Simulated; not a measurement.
# Timings for CHBN: r²SCAN, CCSD(T) and more

CHBN (SMILES [BH+][N+]#[C-]) has 4 atoms, and is taken here with a charge of +1 and with spin multiplicity 1. A run at the CCSD(T)/def2-TZVPP level (107 basis functions) finished in 6.3 s, on 1 thread of an AMD EPYC (Zen 3). Every run below took under ten seconds.

Neighbour distances: C–N 1.22 Å, B–N 1.32 Å, B–H 1.19 Å. Single points, run with an electronic-structure code. Each run used 1 thread of an AMD EPYC (Zen 3).
- PBE0 (def2-TZVPD, 120 functions; also forces): 3.9 s; energy −117.78543 hartree, HOMO–LUMO gap 6.37 eV
- CCSD(T) (def2-TZVPP, 107 functions; 3 frozen orbitals): 6.3 s; energy −117.68400 hartree, correlation energy −0.40566 hartree

No cost ratio is given, since the runs differ in settings.

Another geometry was used too. Neighbour distances: C–N 1.19 Å, B–N 1.31 Å, B–H 1.16 Å. Single point, run with an electronic-structure code. Settings: def2-SVP (47 functions); no search from other starts. r²SCAN-D4 took 1.6 s on 1 thread of an AMD EPYC (Zen 3). Result: energy −117.72465 hartree, HOMO–LUMO gap 4.02 eV.

The CCSD(T)/def2-TZVPP run was launched with `dft run input.yaml --threads 1 --pin off --max-ram 2610MiB --events-out events.jsonl --progress --plain --runs-dir runs`.

Each time is the wall time of a single run on a shared host, where other jobs can slow it. The times of the program are those of a development build of December 2026. Unless noted, its times include a search for a lower state from other starts. Results belong to these settings; their convergence is not shown here.
